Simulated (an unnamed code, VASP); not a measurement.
# How long does r²SCAN take for RbLuO2?

The system is a crystal of composition RbLuO2. A relaxation of cell and atoms at the r²SCAN+rVV10 level (8 atoms, 6×6×6 k mesh) needed 56 s in the unnamed code, on 4 threads of an Arm Neoverse V1.

Starting cell: 8 atoms, space group I4_1/amd, edges of 6.283 Å, angles of 133.1°, 133.1° and 68.5°, 16.23 Å³ per atom. Relaxation of cell and atoms, run with the unnamed code. Settings: plane waves to 500 eV with PAW; a 6×6×6 k mesh; no spin polarisation. r²SCAN+rVV10 took 56 s on 4 threads of an Arm Neoverse V1. Result: relaxed volume 16.30 Å³/atom, gap 3.14 eV.

The cell is the same as at the start above. Single point with forces and stress, run with VASP 6.6.1. Settings: plane waves to 600 eV with PAW (Lu, O, Rb_sv); a 6×6×6 k mesh; no spin polarisation; PBEsol. Result: gap 2.61 eV, pressure 0.5 GPa, largest force 0.061 eV/Å.

The r²SCAN+rVV10 run was launched with `dft run input.yaml --threads 4 --pin off --max-ram 4608MiB --backend cpu --events-out ev --progress --plain --runs-dir out`.

Each time is the wall time of a single run on a shared host, where other jobs can slow it. The unnamed code was a development build of December 2026, and later builds may differ in speed. Gaps are read on the k mesh, which can miss the band edges. The results hold for the settings shown, and need not be converged.
